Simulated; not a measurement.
# What PBEsol and r²SCAN cost for LuAlTe3

The system is a crystal of composition LuAlTe3. A relaxation of cell and atoms at the r²SCAN+rVV10 level (10 atoms, 4×4×4 k mesh) needed 2.3 min, on 4 threads of an Arm Neoverse V1.

Starting cell: 10 atoms, space group R-3, edges of 7.761 Å, angles of 55°, 29.20 Å³ per atom. Relaxation of cell and atoms, run with an electronic-structure code. Settings: plane waves to 500 eV with PAW; a 4×4×4 k mesh; no spin polarisation. r²SCAN+rVV10 took 2.3 min on 4 threads of an Arm Neoverse V1. Result: relaxed volume 29.72 Å³/atom, gap 1.00 eV.

Starting cell: 10 atoms, space group R-3, edges of 8.008 Å, angles of 53°, 30.39 Å³ per atom. Relaxation of cell and atoms, run with an electronic-structure code. Settings: plane waves to 420 eV with PAW; a 4×4×4 k mesh; no spin polarisation. PBEsol took 75 s on 4 threads of an Arm Neoverse V1. Result: relaxed volume 29.20 Å³/atom, gap 0.63 eV.

The r²SCAN+rVV10 run was launched with `dft run input.yaml --threads 4 --pin off --max-ram 4608MiB --backend cpu --events-out ev --progress --plain --runs-dir out`.

Each time is the wall time of a single run on a host shared with other jobs, which makes it rough. The times of the program are those of a development build of December 2026. Gaps are read on the k mesh, which can miss the band edges. Results belong to these settings; their convergence is not shown here.
